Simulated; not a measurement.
What PBE and PBE0 cost for Sn2Cl3

Sn2Cl3 has 5 atoms, and is taken here with a charge of +1 and with spin multiplicity 1. A run at the PBE0-D4/def2-TZVP level (211 basis functions) took 3.4 s, on 4 threads of an AMD EPYC 7B13 (Zen 3).

Neighbour distances: Sn–Cl 2.42 to 2.68 Å. Single points, computed with an electronic-structure code. Settings: def2-TZVP (211 functions); no search from other starts; core potential. Each run used 4 threads of an AMD EPYC 7B13 (Zen 3).

Method     Energy (hartree)  HOMO–LUMO gap (eV)  Wall time  Notes
PBE-D4     −1808.63664       1.60                1.9 s      started from an earlier run
r²SCAN-D4  −1809.25229       1.91                3.7 s      started from an earlier run
PBE0-D4    −1808.74584       3.27                3.4 s

No ratio to PBE-D4 is drawn for r²SCAN-D4 or PBE0-D4, because of different settings or a start from an earlier run.

The PBE0-D4 run was launched with:
    dft run in.yaml --threads 4 --pin off --events-out ev --progress --plain --max-ram 4787MiB

Times are wall-clock times, each measured once on a host shared with other jobs, which makes it rough. The program was a development build of December 2026, and later builds may differ in speed. The results hold for the settings shown, and need not be converged.
